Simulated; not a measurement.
# What PBE and r²SCAN cost for Ga5AlP6

The system is a crystal of composition Ga5AlP6. A run at the r²SCAN level (12 atoms, 8×8×2 k mesh) took 4.5 min, on 4 threads of an Arm Neoverse N1. Every run below took under five minutes.

Cell: 12 atoms, space group P-4m2, edges of 3.895, 3.895 and 16.511 Å, angles of 90°, 20.87 Å³ per atom. Single points with forces and stress, run with an electronic-structure code. Settings: no spin polarisation. Hardware for each run: 4 threads of an Arm Neoverse N1.
- PBE (plane waves to 420 eV with PAW; 4×4×1 mesh): 4.0 s; gap 1.65 eV, pressure 0.1 GPa, largest force 0.016 eV/Å
- r²SCAN (plane waves to 500 eV with PAW; 8×8×2 mesh; also bands on a path, DOS, populations and fields on a grid): 4.5 min; gap 1.86 eV, pressure −2.3 GPa, largest force 0.075 eV/Å

No cost ratio is given, since the runs differ in settings.

The r²SCAN run was launched with `dft run input.yaml --threads 4 --pin off --max-ram 8192MiB --backend cpu --events-out ev --progress --plain --runs-dir out`.

Times are wall-clock times, each measured once on a host shared with other jobs, which makes it rough. The times of the program are those of a development build of December 2026. Gaps are read on the k mesh, which can miss the band edges. Results belong to these settings; their convergence is not shown here.
